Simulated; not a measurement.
The cost of calculations on C5

C5 has 5 atoms, and is taken here as neutral and with spin multiplicity 3, which need not be its ground state. A run at the CCSD(T)/def2-TZVPP level (155 basis functions) took 87 s, on 4 threads of an Arm Neoverse V2, building on an earlier run.

Neighbour distances: C–C 1.29 to 1.31 Å. Single points, run with an electronic-structure code. Settings: unrestricted; no search from other starts. Hardware for each run: 4 threads of an Arm Neoverse V2.

Method     Basis                       Energy (hartree)  Correlation energy (hartree)  Wall time  Notes
PBE-D4     def2-TZVP (155 functions)   −189.96945        –                             3.6 s      started from an earlier run
revPBE-D4  def2-TZVP (155 functions)   −190.18058        –                             3.5 s      started from an earlier run
r²SCAN-D4  def2-TZVP (155 functions)   −190.08797        –                             7.5 s      started from an earlier run
HF         STO-3G (25 functions)       −186.58987        –                             0.15 s
BHLYP-D4   def2-TZVP (155 functions)   −190.07446        –                             4.4 s      started from an earlier run
HSE06-D4   def2-TZVP (155 functions)   −189.94136        –                             4.3 s      started from an earlier run
PBE0-D4    def2-TZVP (155 functions)   −189.95106        –                             4.2 s      started from an earlier run
B2PLYP     def2-TZVP (155 functions)   −190.01802        –                             9.5 s      5 frozen orbitals; started from an earlier run
MP2        def2-TZVP (155 functions)   −189.63168        −0.54876                      6.5 s      5 frozen orbitals; started from an earlier run
RPA@PBE    def2-TZVP (155 functions)   −190.07632        −1.16301                      3.4 s      5 frozen orbitals; started from an earlier run
CCSD(T)    def2-TZVPP (155 functions)  −189.75193        −0.66901                      87 s       5 frozen orbitals; started from an earlier run

No ratio to PBE-D4/def2-TZVP is drawn for the higher levels, because of different settings or a start from an earlier run. ⟨S²⟩ of the unrestricted determinant reaches 3.37, against 2.00 for a pure spin state. The T1 diagnostic reaches 0.084, so coupled cluster is less dependable here than usual.

The CCSD(T)/def2-TZVPP run was launched with:
    dft run in.yaml --threads 4 --pin off --events-out ev --progress --plain --max-ram 3916MiB

Times are wall-clock times, each measured once on a shared host, where other jobs can slow it. The times of the program are those of a development build of December 2026. Results belong to these settings; their convergence is not shown here.
